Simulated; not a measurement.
What PBE and MP2 cost for Sn6

Sn6 has 6 atoms, and is taken here with a charge of −1 and with spin multiplicity 2. A run at the MP2/def2-SVPD level (192 basis functions) took 18 s, on 4 threads of an Arm Neoverse V1, building on an earlier run.

Neighbour distances: Sn–Sn 2.97 to 3.17 Å. Single points, computed with an electronic-structure code. Settings: unrestricted; no search from other starts; core potential; started from an earlier run. Each run used 4 threads of an Arm Neoverse V1.

Method     Basis                       Energy (hartree)  Correlation energy (hartree)  Wall time  Notes
PBE-D4     def2-TZVPD (336 functions)  −1286.17703       –                             17 s
r²SCAN-D4  def2-TZVPD (336 functions)  −1286.63988       –                             34 s
B3LYP-D4   def2-TZVPD (336 functions)  −1286.59442       –                             47 s       also forces
PBE0-D4    def2-TZVPD (336 functions)  −1286.20753       –                             53 s
MP2        def2-SVPD (192 functions)   −1281.00923       −0.68591                      18 s       24 frozen orbitals

No ratio to PBE-D4/def2-TZVPD is drawn for the higher levels, because of different settings or a start from an earlier run.

The MP2/def2-SVPD run was launched with:
    dft run in.yaml --threads 4 --pin off --events-out ev --progress --plain --max-ram 6963MiB

Times are wall-clock times, each measured once on a host shared with other jobs, which makes it rough. The times of the program are those of a development build of December 2026. Results belong to these settings; their convergence is not shown here.
